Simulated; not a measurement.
# C3H10OSi: results and run times by method

C3H10OSi (SMILES COCC[SiH3]) has 15 atoms, and is taken here as neutral and with spin multiplicity 1. A run at the CCSD(T)/def2-TZVPP level (306 basis functions) took 14 min, on 4 threads of an Arm Neoverse V2.

Neighbour distances include: Si–C 1.88 Å, C–O 1.40 to 1.41 Å, C–C 1.51 Å, Si–H 1.49 Å. Single points, computed with an electronic-structure code. Hardware for each run: 4 threads of an Arm Neoverse V2.

| Method | Basis | Energy (hartree) | Correlation energy (hartree) | HOMO–LUMO gap (eV) | Dipole (D) | Wall time | Notes |
| --- | --- | --- | --- | --- | --- | --- | --- |
| LDA | def2-TZVPP (306 functions) | −482.26034 | – | 5.69 | – | 1.5 s |  |
| BLYP-D4 | def2-TZVPP (306 functions) | −485.04508 | – | 5.82 | – | 2.5 s |  |
| B97M-V | def2-TZVPP (306 functions) | −485.02290 | – | 6.44 | – | 11 s |  |
| r²SCAN-D4 | def2-TZVPP (306 functions) | −484.97777 | – | 6.63 | 0.88 | 5.5 s | also forces |
| HSE06-D4 | def2-TZVPP (306 functions) | −484.75374 | – | 7.41 | – | 3.5 s |  |
| PBE0-D4 | def2-TZVPP (306 functions) | −484.77234 | – | 8.19 | – | 3.4 s |  |
| ωB97X-V | def2-TZVPP (306 functions) | −485.01560 | – | 12.55 | – | 9.0 s |  |
| B2PLYP | def2-TZVPP (306 functions) | −484.82866 | – | – | – | 6.5 s | 9 frozen orbitals |
| MP2 | def2-QZVPP (598 functions) | −484.26344 | −0.95449 | – | – | 32 s | 9 frozen orbitals |
| RPA@PBE | def2-TZVPP (306 functions) | −484.75324 | −1.52246 | – | – | 6.5 s | 9 frozen orbitals |
| CCSD(T) | def2-TZVPP (306 functions) | −484.27766 | −0.98717 | – | – | 14 min | 9 frozen orbitals |

With matching settings and hardware, B2PLYP/def2-TZVPP took about 4.3 times as long as LDA/def2-TZVPP, RPA@PBE/def2-TZVPP about 4.3 times and CCSD(T)/def2-TZVPP about 570 times. No ratio to LDA/def2-TZVPP is drawn for r²SCAN-D4/def2-TZVPP or MP2/def2-QZVPP, since the runs differ in settings.

The CCSD(T)/def2-TZVPP run was launched with `dft run in.yaml --threads 4 --pin off --events-out ev --progress --plain --max-ram 10444MiB`.

Each time is the wall time of a single run on a shared host, where other jobs can slow it. The program was a development build of December 2026, and later builds may differ in speed. Unless noted, its times include a search for a lower state from other starts. The results hold for the settings shown, and need not be converged.
